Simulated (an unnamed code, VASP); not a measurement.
# The cost of calculations on LuTlTe2

The system is a crystal of composition LuTlTe2. A relaxation of cell and atoms at the r²SCAN+rVV10 level (4 atoms, 6×6×6 k mesh) finished in 6.1 min in the unnamed code, on 2 threads of an Intel Xeon at 2.5 GHz (Skylake/Cascade Lake).

Starting cell: 4 atoms, space group R3m, edges of 9.946 Å, angles of 26.7°, 43.87 Å³ per atom. Relaxation of cell and atoms, run with the unnamed code. Settings: plane waves to 500 eV with PAW; a 6×6×6 k mesh; no spin polarisation. r²SCAN+rVV10 took 6.1 min on 2 threads of an Intel Xeon at 2.5 GHz (Skylake/Cascade Lake). Result: relaxed volume 44.28 Å³/atom, gap 1.86 eV.

The cell is the same as at the start above. Single point with forces and stress, run with VASP 6.6.1. Settings: plane waves to 600 eV with PAW (Lu, Te, Tl_d); a 6×6×6 k mesh; no spin polarisation; PBEsol with 1 MPI rank on an Intel Xeon. Result: gap 1.65 eV, pressure 0.1 GPa, largest force 0.024 eV/Å.

The r²SCAN+rVV10 run was launched with `dft run input.yaml --threads 2 --pin off --max-ram 2211MiB --backend cpu --events-out ev --progress --plain --runs-dir out`.

Each time is the wall time of a single run on a host shared with other jobs, which makes it rough. The times of the unnamed code are those of a development build of December 2026. Gaps are read on the k mesh, which can miss the band edges. Results belong to these settings; their convergence is not shown here.
